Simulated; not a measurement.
# Li4Se: results and run times by method

Li4Se has 5 atoms, and is taken here with a charge of −1 and with spin multiplicity 2. A run at the CCSD(T)/def2-TZVPD level (125 basis functions) needed 81 s, on 4 threads of an Arm Neoverse N1, building on an earlier run. Every run below took under five minutes.

Neighbour distances: Li–Se 2.34 Å, Li–Li 2.84 to 2.85 Å. No bond of normal length joins Li and Li3Se, which come within 3.27 Å. Single points, computed with an electronic-structure code. Settings: def2-TZVPD (125 functions); unrestricted. Hardware for each run: 4 threads of an Arm Neoverse N1.
- PBE-D4 (no search from other starts; started from an earlier run): 7.5 s; energy −2431.31083 hartree
- r²SCAN-D4 (no search from other starts; started from an earlier run): 18 s; energy −2431.73187 hartree
- PBE0-D4: 28 s; energy −2431.40553 hartree
- CCSD(T) (9 frozen orbitals; no search from other starts; started from an earlier run): 81 s; energy −2430.24716 hartree, correlation energy −0.47779 hartree

No ratio to PBE-D4 is drawn for r²SCAN-D4, PBE0-D4 or CCSD(T), because of different settings or a start from an earlier run. The highest filled level lies above zero in at least one run, where the extra charge is then held only by the finite basis. ⟨S²⟩ of the unrestricted determinant reaches 1.38, against 0.75 for a pure spin state. The T1 diagnostic reaches 0.051, so coupled cluster is less dependable here than usual.

The CCSD(T) run was launched with `dft run in.yaml --threads 4 --pin off --events-out ev --progress --plain --max-ram 3916MiB`.

Times are wall-clock times, each measured once on a shared host, where other jobs can slow it. The times of the program are those of a development build of December 2026. Unless noted, its times include a search for a lower state from other starts. Results belong to these settings; their convergence is not shown here.
